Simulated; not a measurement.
# CClLi2Si: results and run times by method

CClLi2Si has 5 atoms, and is taken here as neutral and with spin multiplicity 2. A run at the r²SCAN-D4/def2-SVP level (68 basis functions) finished in 5.7 s, on 1 thread of an Intel Xeon Platinum 8259CL (Cascade Lake). Every run below took under ten seconds.

Neighbour distances include: C–Cl 1.83 Å, Si–C 1.75 Å, Li–Cl 2.52 to 2.62 Å, Li–C 2.10 to 2.15 Å. Single points, run with an electronic-structure code. Settings: unrestricted. Each one ran with 1 thread of an Intel Xeon Platinum 8259CL (Cascade Lake).

| Method | Basis | Energy (hartree) | Wall time | Notes |
| --- | --- | --- | --- | --- |
| r²SCAN-D4 | def2-SVP (68 functions) | −802.38624 | 5.7 s | no search from other starts |
| HF | STO-3G (33 functions) | −792.18526 | 2.9 s |  |

No cost ratio is given, since the runs differ in settings. ⟨S²⟩ of the unrestricted determinant reaches 1.02, against 0.75 for a pure spin state.

The r²SCAN-D4/def2-SVP run was launched with `dft run input.yaml --threads 1 --pin off --max-ram 2610MiB --events-out events.jsonl --progress --plain --runs-dir runs`.

Each time is the wall time of a single run on a host shared with other jobs, which makes it rough. The program was a development build of December 2026, and later builds may differ in speed. Unless noted, its times include a search for a lower state from other starts. Results belong to these settings; their convergence is not shown here.
